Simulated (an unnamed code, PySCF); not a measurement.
What CCSD(T) cost for C3H6S2

C3H6S2 (SMILES CC(=S)CS) has 11 atoms, and is taken here as neutral and with spin multiplicity 1. A run at the CCSD(T)/def2-SVP level (108 basis functions) took 9.6 s in the unnamed code, on 2 threads of an AMD EPYC 7R43 (Zen 3).

Neighbour distances: C–S 1.63 to 1.84 Å, C–C 1.49 Å, S–H 1.33 Å, C–H 1.09 Å. NMR calculations, computed with PySCF 2.14.0 (with in-house routines). Settings: density fitting. Each one ran with 1 thread of an Arm Neoverse V2.

Method  Basis                     Mean C shielding (ppm)  Mean H shielding (ppm)  HOMO–LUMO gap (eV)  Notes
KT3     cc-pVTZ (242 functions)   80.7                    28.43                   2.24
PBE0    pcSseg-1 (129 functions)  66.3                    28.41                   4.24                also field gradients and a triplet excitation

Another geometry was used too. Neighbour distances: C–S 1.64 to 1.84 Å, C–C 1.50 to 1.51 Å, S–H 1.35 Å, C–H 1.10 to 1.11 Å. Single points, run with the unnamed code. Each one ran with 2 threads of an AMD EPYC 7R43 (Zen 3).

Method   Basis                       Energy (hartree)  Correlation energy (hartree)  Wall time  Notes
MP2      def2-TZVPP (261 functions)  −913.06088        −0.85706                      7.8 s      13 frozen orbitals
CCSD(T)  def2-SVP (108 functions)    −912.56355        −0.76565                      9.6 s      13 frozen orbitals

No cost ratio is given, since the runs differ in settings.

Neighbour distances: C–S 1.63 to 1.84 Å, C–C 1.49 Å, S–H 1.33 Å, C–H 1.09 Å. Single point, computed with the unnamed code. Settings: def2-SVP (108 functions); no search from other starts. r²SCAN-D4 took 2.1 s on 2 threads of an AMD EPYC 7R43 (Zen 3). Result: energy −913.83393 hartree, HOMO–LUMO gap 2.43 eV.

The CCSD(T)/def2-SVP run was launched with:
    dft run input.yaml --threads 2 --pin off --max-ram 5220MiB --events-out events.jsonl --progress --plain --runs-dir runs

Times are wall-clock times, each measured once on a host shared with other jobs, which makes it rough. The times of the unnamed code are those of a development build of December 2026. Unless noted, its times include a search for a lower state from other starts. The results hold for the settings shown, and need not be converged.
